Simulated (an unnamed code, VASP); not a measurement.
# How long does HSE06 take for W15InSe32?

The system is a slab of composition W15InSe32. A run at the HSE06 level (48 atoms, 1×1×1 k mesh) needed 88 s in the unnamed code, on one NVIDIA GB200 GPU and 8 threads of an Arm Neoverse V2.

Cell: 48 atoms, edges of 13.081, 13.081 and 18.000 Å, angles of 90°, 90° and 120°. Single points with forces, populations and analysis of states, run with the unnamed code. Settings: a 1×1×1 k mesh; spin-polarised. Each one ran with one NVIDIA GB200 GPU and 8 threads of an Arm Neoverse V2.
- r²SCAN (plane waves to 500 eV with PAW): 14 s; gap 0.50 eV, largest force 0.138 eV/Å, net moment 3.00 μB
- HSE06 (plane waves to 420 eV with PAW): 88 s; largest force 0.170 eV/Å

No ratio is drawn from the two times, since the runs differ in settings. At one k point in this cell, the results of HSE06 may be off.

The cell is the same as above. Single points with forces, stress and populations, run with VASP 6.6.1. Settings: a 1×1×1 k mesh; spin-polarised. Hardware for each run: one NVIDIA H100 GPU and 4 MPI ranks on an AMD EPYC 7R13 (Zen 3).
- PBEsol (plane waves to 400 eV with PAW (In_d, Se, W_sv)): largest force 0.076 eV/Å, net moment 2.34 μB
- r²SCAN (plane waves to 440 eV with PAW (In_d, Se, W_sv); also fields on a grid): largest force 0.160 eV/Å, net moment 2.98 μB

The HSE06 run was launched with `dft run in.yaml --threads 8 --pin off --max-ram 118750MiB --runs-dir r --events-out ev --progress --plain --backend cuda --devices 0, --max-vram 170GiB`.

Each time is the wall time of a single run on a host shared with other jobs, which makes it rough. Other jobs may have used the GPU too. The times of the unnamed code are those of a development build of December 2026. With spin, its times can include a search for a lower state. Gaps lie between the cell's highest filled and lowest empty level on the k mesh. The results hold for the settings shown, and need not be converged.
